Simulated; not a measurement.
# The cost of calculations on LiAu3

The system is a crystal of composition LiAu3. A relaxation of cell and atoms at the r²SCAN level (4 atoms, 10×10×10 k mesh) finished in 90 s, on 1 thread of an Intel Xeon Platinum 8259CL (Cascade Lake).

Starting cell: 4 atoms, space group Pm-3m, edges of 3.973 Å, angles of 90°, 15.68 Å³ per atom. Relaxations of cell and atoms, computed with an electronic-structure code. Settings: no spin polarisation.
- PBE (plane waves to 420 eV with PAW (an earlier set); 8×8×8 mesh): 4.9 s on 2 threads of an AMD EPYC 9R45 (Zen 5); relaxed volume 16.75 Å³/atom, no gap
- PBEsol (plane waves to 420 eV with PAW (an earlier set); 8×8×8 mesh): 3.4 s on 2 threads of an AMD EPYC 9R45 (Zen 5); relaxed volume 15.85 Å³/atom, no gap
- r²SCAN (plane waves to 500 eV with PAW; 10×10×10 mesh; also fields on a grid): 90 s on 1 thread of an Intel Xeon Platinum 8259CL (Cascade Lake); relaxed volume 16.30 Å³/atom, no gap

No ratio to PBE is drawn for r²SCAN, since the runs differ in hardware and settings.

The r²SCAN run was launched with `dft run input.yaml --threads 1 --pin off --max-ram 2560MiB --backend cpu --events-out ev --progress --plain --runs-dir out`.

Times are wall-clock times, each measured once on a host shared with other jobs, which makes it rough. The program was a development build of December 2026, and later builds may differ in speed. The results hold for the settings shown, and need not be converged.
